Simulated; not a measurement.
# Timings for V2WMo: PBE and r²SCAN

The system is a crystal of composition V2WMo. A relaxation of cell and atoms at the r²SCAN level (4 atoms, 14×14×14 k mesh) took 61 s, on 1 thread of an Intel Xeon Platinum 8488C (Sapphire Rapids). Every run below took under five minutes.

Starting cell: 4 atoms, space group Fm-3m, edges of 4.335 Å, angles of 60°, 14.40 Å³ per atom. Relaxations of cell and atoms, computed with an electronic-structure code. Settings: a 14×14×14 k mesh; no spin polarisation.
- PBE (plane waves to 420 eV with PAW): 40 s on 1 thread of an Arm Neoverse V1; relaxed volume 14.55 Å³/atom, no gap
- r²SCAN (plane waves to 500 eV with PAW): 61 s on 1 thread of an Intel Xeon Platinum 8488C (Sapphire Rapids); relaxed volume 14.35 Å³/atom, no gap

No cost ratio is given, since the runs differ in hardware and settings.

The r²SCAN run was launched with `dft run input.yaml --threads 1 --pin off --max-ram 2560MiB --backend cpu --events-out ev --progress --plain --runs-dir out`.

Times are wall-clock times, each measured once on a shared host, where other jobs can slow it. The times of the program are those of a development build of December 2026. The results hold for the settings shown, and need not be converged.
